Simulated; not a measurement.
# C2H10AlClSi at 12 levels of theory: results, times and hardware

C2H10AlClSi has 15 atoms, and is taken here as neutral and with spin multiplicity 1. A run at the CCSD(T)/def2-TZVPP level (328 basis functions) needed 4.4 min, on 8 threads of an Arm Neoverse V1.

Neighbour distances include: Al–Cl 2.12 Å, Al–Si 2.45 Å, Al–C 1.94 Å, Si–H 1.49 Å. No bond of normal length joins CH6AlClSi and CH4, which come within 2.56 Å. The geometry need not be a minimum. Single points, computed with an electronic-structure code. Hardware for each run: 8 threads of an Arm Neoverse V1.

| Method | Basis | Energy (hartree) | Correlation energy (hartree) | HOMO–LUMO gap (eV) | Wall time | Notes |
| --- | --- | --- | --- | --- | --- | --- |
| BLYP-D4 | def2-TZVPP (328 functions) | −1074.44409 | – | – | 2.1 s |  |
| PBE-D4 | def2-TZVPP (328 functions) | −1073.89231 | – | – | 2.1 s |  |
| B97M-V | def2-TZVPP (328 functions) | −1074.24286 | – | – | 9.5 s |  |
| r²SCAN-D4 | def2-TZVPP (328 functions) | −1074.35390 | – | – | 4.1 s |  |
| HF | STO-3G (47 functions) | −1059.94237 | – | – | 0.15 s |  |
| B3LYP-D4 | def2-TZVPP (328 functions) | −1074.57980 | – | – | 3.0 s |  |
| PBE0-D4 | def2-TZVPP (328 functions) | −1074.00377 | – | 6.32 | 3.6 s |  |
| ωB97M-V | def2-TZVPP (328 functions) | −1074.35715 | – | – | 9.0 s |  |
| PBE-QIDH | def2-TZVPP (328 functions) | −1073.72867 | – | – | 6.0 s | 17 frozen orbitals |
| MP2 | def2-QZVPP (624 functions) | −1072.91387 | −0.83349 | – | 25 s | 17 frozen orbitals |
| RPA@PBE | def2-TZVPP (328 functions) | −1073.37939 | −1.39319 | – | 6.0 s | 17 frozen orbitals |
| CCSD(T) | def2-TZVPP (328 functions) | −1072.93464 | −0.88704 | – | 4.4 min | 17 frozen orbitals |

On like hardware and at like settings, PBE-QIDH/def2-TZVPP took about 2.8 times as long as PBE-D4/def2-TZVPP, RPA@PBE/def2-TZVPP about 2.8 times and CCSD(T)/def2-TZVPP about 120 times. No ratio to PBE-D4/def2-TZVPP is drawn for MP2/def2-QZVPP, since the runs differ in settings.

The CCSD(T)/def2-TZVPP run was launched with `dft run in.yaml --threads 8 --pin off --events-out ev --progress --plain --max-ram 19148MiB`.

Times are wall-clock times, each measured once on a shared host, where other jobs can slow it. The times of the program are those of a development build of December 2026. Unless noted, its times include a search for a lower state from other starts. The results hold for the settings shown, and need not be converged.
